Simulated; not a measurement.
# How long does PBE0 take for FeCl2?

FeCl2 has 3 atoms, and is taken here with a charge of −1 and with spin multiplicity 2. A run at the PBE0-D4/def2-TZVPD level (140 basis functions) finished in 2.8 min, on 4 threads of an Intel Xeon at 2.5 GHz.

Neighbour distances: Fe–Cl 2.06 Å. Single points, run with an electronic-structure code. Settings: def2-TZVPD (140 functions); unrestricted. Each run used 4 threads of an Intel Xeon at 2.5 GHz.
- PBE-D4 (no search from other starts; started from an earlier run): 13 s; energy −2183.69565 hartree
- r²SCAN-D4 (no search from other starts; started from an earlier run): 19 s; energy −2184.22206 hartree
- PBE0-D4: 2.8 min; energy −2183.76487 hartree

No ratio to PBE-D4 is drawn for r²SCAN-D4 or PBE0-D4, because of different settings or a start from an earlier run. The highest filled level lies above zero in at least one run, where the extra charge is then held only by the finite basis. ⟨S²⟩ of the unrestricted determinant reaches 1.76, against 0.75 for a pure spin state.

The PBE0-D4 run was launched with `dft run in.yaml --threads 4 --pin off --events-out ev --progress --plain --max-ram 3916MiB`.

Times are wall-clock times, each measured once on a host shared with other jobs, which makes it rough. The times of the program are those of a development build of December 2026. Unless noted, its times include a search for a lower state from other starts. The results hold for the settings shown, and need not be converged.
